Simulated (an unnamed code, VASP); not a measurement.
# The cost of calculations on LaIrSi3

The system is a periodic cell of composition LaIrSi3. A run at the r²SCAN level (25 atoms, 3×3×3 k mesh) needed 11 s in the unnamed code, on 8 threads of an Arm Neoverse V2.

Cell: 25 atoms, space group I4mm, edges of 8.384 Å, angles of 107.9°, 110.2° and 110.2°, 18.14 Å³ per atom. Single point with forces and stress, run with the unnamed code. Settings: plane waves to 500 eV with PAW; a 3×3×3 k mesh; no spin polarisation. r²SCAN took 11 s on 8 threads of an Arm Neoverse V2. Result: no gap, pressure −0.1 GPa, largest force 0.058 eV/Å.

Another cell: 25 atoms, space group I4mm, edges of 8.326 Å, angles of 107.8°, 110.3° and 110.3°, 17.76 Å³ per atom. Single point with forces and stress, run with VASP 6.6.1. Settings: plane waves to 520 eV with PAW (Ir, La, Si); a 3×3×3 k mesh; no spin polarisation; PBEsol, with 1 MPI rank on an Intel Xeon Platinum 8375C (Ice Lake). Result: no gap, pressure 0.1 GPa, largest force 0.070 eV/Å.

The r²SCAN run was launched with `dft run input.yaml --threads 8 --pin off --max-ram 14336MiB --backend cpu --events-out ev --progress --plain --runs-dir out`.

Times are wall-clock times, each measured once on a host shared with other jobs, which makes it rough. The unnamed code was a development build of December 2026, and later builds may differ in speed. The results hold for the settings shown, and need not be converged.
